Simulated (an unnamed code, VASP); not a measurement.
# What PBEsol and HSE06 cost for PbS

The system is a periodic cell of composition PbS. A run at the HSE06 level (64 atoms, 1×1×1 shifted k mesh) needed 96 s in the unnamed code, on one NVIDIA H100 GPU and 2 threads of an AMD EPYC 7R13 (Zen 3).

Cell: 64 atoms, space group Fm-3m, edges of 11.800 Å, angles of 90°, 25.67 Å³ per atom. Single points with forces, populations and analysis of states, run with the unnamed code. Settings: a 1×1×1 shifted k mesh; no spin polarisation; symmetry off. Each run used one NVIDIA H100 GPU and 2 threads of an AMD EPYC 7R13 (Zen 3).
- PBEsol (plane waves to 420 eV with PAW; also stress and fields on a grid): 21 s; gap 1.57 eV
- r²SCAN (plane waves to 500 eV with PAW): 32 s; gap 1.80 eV
- HSE06 (plane waves to 420 eV with PAW): 96 s; gap 2.20 eV

No ratio to PBEsol is drawn for r²SCAN or HSE06, since the runs differ in settings. From PBEsol to HSE06 the gap goes from 1.57 to 2.20 eV.

The cell is the same as above. Single points, computed with VASP 6.6.1. Settings: no spin polarisation.
- PBEsol (plane waves to 520 eV with PAW (Pb_d, S); 1×1×1 mesh): pressure 2.6 GPa
- r²SCAN (plane waves to 520 eV with PAW (Pb_d, S); 1×1×1 mesh; also fields on a grid): pressure 5.6 GPa
- HSE06 (plane waves to 400 eV with PAW (Pb_d, S); 1×1×1 shifted mesh; PRECFOCK = Fast; symmetry off): gap 2.21 eV, pressure 1.7 GPa

The HSE06 (unnamed code) run was launched with `dft run in.yaml --threads 2 --pin off --max-ram 20900MiB --runs-dir r --events-out ev --progress --plain --backend cuda --devices 0, --max-vram 18GiB`.

Each time is the wall time of a single run on a host shared with other jobs, which makes it rough. Other jobs may have used the GPU too. The unnamed code was a development build of December 2026, and later builds may differ in speed. Gaps are read on the k mesh, which can miss the band edges. The results hold for the settings shown, and need not be converged.
